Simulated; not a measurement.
# How long does r²SCAN take for KNbSe2?

The system is a crystal of composition KNbSe2. A relaxation of cell and atoms at the r²SCAN+rVV10 level (8 atoms, 6×6×6 k mesh) finished in 1.7 min, on 4 threads of an Arm Neoverse V1. Every run below took under five minutes.

Starting cell: 8 atoms, space group I4_1/amd, edges of 7.017 Å, angles of 132.8°, 132.8° and 68.9°, 22.80 Å³ per atom. Relaxation of cell and atoms, computed with an electronic-structure code. Further output: fields on a grid. Settings: plane waves to 500 eV with PAW; a 6×6×6 k mesh; no spin polarisation. r²SCAN+rVV10 took 1.7 min on 4 threads of an Arm Neoverse V1. Result: relaxed volume 23.43 Å³/atom, no gap.

Starting cell: 8 atoms, space group I4_1/amd, edges of 7.083 Å, angles of 132.8°, 132.8° and 68.9°, 23.44 Å³ per atom. Relaxation of cell and atoms, run with an electronic-structure code. Further output: fields on a grid. Settings: plane waves to 420 eV with PAW; a 6×6×6 k mesh; no spin polarisation. PBEsol took 40 s on 4 threads of an Arm Neoverse V1. Result: relaxed volume 22.80 Å³/atom, no gap.

The r²SCAN+rVV10 run was launched with `dft run input.yaml --threads 4 --pin off --max-ram 4608MiB --backend cpu --events-out ev --progress --plain --runs-dir out`.

Times are wall-clock times, each measured once on a host shared with other jobs, which makes it rough. The times of the program are those of a development build of December 2026. Results belong to these settings; their convergence is not shown here.
